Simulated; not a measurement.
Li7Ba9F24: results and run times by method

The system is a supercell of composition Li7Ba9F24 with a charge of +1 per cell. A run at the HSE06 level (40 atoms, 1×1×1 shifted k mesh) took 16 s, on one NVIDIA H100 GPU and 2 threads of an AMD EPYC 7R13 (Zen 3).

Cell: 40 atoms, edges of 7.917 Å, angles of 90°, 12.41 Å³ per atom. Single point with forces, populations and analysis of states, run with an electronic-structure code. Settings: plane waves to 420 eV with PAW; a 1×1×1 shifted k mesh; no spin polarisation; symmetry off. HSE06 took 16 s on one NVIDIA H100 GPU and 2 threads of an AMD EPYC 7R13 (Zen 3). Result: gap 9.06 eV, largest force 0.107 eV/Å.

Starting cell: 40 atoms, edges of 7.917 Å, angles of 90°, 12.41 Å³ per atom. Its atoms' positions may differ from those above. Relaxation of the atoms, computed with an electronic-structure code. Further output: populations. Settings: plane waves to 420 eV with PAW; a 1×1×1 shifted k mesh; no spin polarisation; symmetry off. PBEsol took 22 s on one NVIDIA H100 GPU and 2 threads of an AMD EPYC 7R13 (Zen 3). Result: gap 6.94 eV.

The HSE06 run was launched with:
    dft run in.yaml --threads 2 --pin off --max-ram 30400MiB --runs-dir r --events-out ev --progress --plain --backend cuda --devices 0, --max-vram 18GiB

Times are wall-clock times, each measured once on a shared host, where other jobs can slow it. Other jobs may have used the GPU too. The program was a development build of December 2026, and later builds may differ in speed. Gaps lie between the cell's highest filled and lowest empty level on the k mesh. The 1×1×1 mesh is coarse, and a denser one would cost more. Results belong to these settings; their convergence is not shown here.
